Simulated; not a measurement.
# What PBE and CCSD(T) cost for InSiH4

InSiH4 has 6 atoms, and is taken here as neutral and with spin multiplicity 2. A run at the CCSD(T)/def2-TZVPP level (148 basis functions) needed 3.6 min, on 2 threads of an AMD EPYC 7571.

Neighbour distances: Si–H 1.48 to 1.50 Å. No bond of normal length joins SiH4 and In, which come within 2.59 Å. Single points, run with an electronic-structure code. Settings: def2-TZVPP (148 functions); unrestricted; core potential. Each one ran with 2 threads of an AMD EPYC 7571.

| Method | Energy (hartree) | Correlation energy (hartree) | Wall time | Notes |
| --- | --- | --- | --- | --- |
| PBE-D4 | −481.84754 | – | 18 s |  |
| r²SCAN-D4 | −482.04057 | – | 43 s |  |
| B3LYP-D4 | −482.11112 | – | 29 s |  |
| PBE0-D4 | −481.87714 | – | 32 s |  |
| ωB97M-V | −481.90974 | – | 88 s |  |
| CCSD(T) | −480.89978 | −0.43732 | 3.6 min | 9 frozen orbitals |

No ratio to PBE-D4 is drawn for the higher levels, because of different settings or searches for a lower state.

The CCSD(T) run was launched with `dft run in.yaml --threads 2 --pin off --events-out ev --progress --plain --max-ram 4352MiB`.

Times are wall-clock times, each measured once on a host shared with other jobs, which makes it rough. The program was a development build of December 2026, and later builds may differ in speed. Unless noted, its times include a search for a lower state from other starts. The results hold for the settings shown, and need not be converged.
